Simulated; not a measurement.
# How long does r²SCAN take for C3H9BS?

C3H9BS (SMILES BC(C)CS) has 14 atoms, and is taken here as neutral and with spin multiplicity 1. A run at the r²SCAN-D4/def2-SVP level (119 basis functions) finished in 1.1 s, on 2 threads of an Intel Xeon 6975P-C (Granite Rapids).

Neighbour distances include: C–S 1.83 Å, C–C 1.53 Å, B–C 1.58 Å, S–H 1.33 Å. Single points, run with an electronic-structure code. Each run used 2 threads of an Intel Xeon 6975P-C (Granite Rapids).

| Method | Basis | Energy (hartree) | HOMO–LUMO gap (eV) | Wall time | Notes |
| --- | --- | --- | --- | --- | --- |
| r²SCAN-D4 | def2-SVP (119 functions) | −542.39121 | 3.88 | 1.1 s | no search from other starts |
| HF | STO-3G (38 functions) | −534.98957 | – | 0.14 s |  |

No ratio is drawn from the two times, since the runs differ in settings.

The r²SCAN-D4/def2-SVP run was launched with `dft run input.yaml --threads 2 --pin off --max-ram 5220MiB --events-out events.jsonl --progress --plain --runs-dir runs`.

Times are wall-clock times, each measured once on a shared host, where other jobs can slow it. The times of the program are those of a development build of December 2026. Unless noted, its times include a search for a lower state from other starts. Results belong to these settings; their convergence is not shown here.
